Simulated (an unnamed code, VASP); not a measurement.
# Timings for Si64C65: HSE06 and more

The system is a supercell of composition Si64C65. A run at the HSE06 level (129 atoms, 1×1×1 shifted k mesh) finished in 19 s in the unnamed code, on one NVIDIA H100 GPU and 4 threads of an AMD EPYC 7R13 (Zen 3).

Cell: 129 atoms, edges of 12.388 Å, angles of 60°, 10.42 Å³ per atom. Single points with forces, computed with the unnamed code. Settings: a 1×1×1 shifted k mesh; no spin polarisation. Each run used one NVIDIA H100 GPU and 4 threads of an AMD EPYC 7R13 (Zen 3).
- r²SCAN (plane waves to 500 eV with PAW (an earlier set)): 3.7 s; gap 1.03 eV, largest force 0.499 eV/Å
- HSE06 (plane waves to 420 eV with PAW (an earlier set)): 19 s; gap 1.49 eV, largest force 0.636 eV/Å

No cost ratio is given, since the runs differ in settings.

The cell is the same as above. Single point with forces, stress and fields on a grid, run with VASP 6.6.1. Settings: plane waves to 520 eV with PAW (C, Si); a 1×1×1 shifted k mesh; no spin polarisation; PBE with 1 MPI rank on an Intel Xeon Platinum 8259CL (Cascade Lake). Result: gap 0.81 eV, pressure 1.3 GPa, largest force 0.084 eV/Å.

Each time is the wall time of a single run on a shared host, where other jobs can slow it. Other jobs may have used the GPU too. The times of the unnamed code are those of a development build of December 2026. Gaps lie between the cell's highest filled and lowest empty level on the k mesh. Results belong to these settings; their convergence is not shown here.
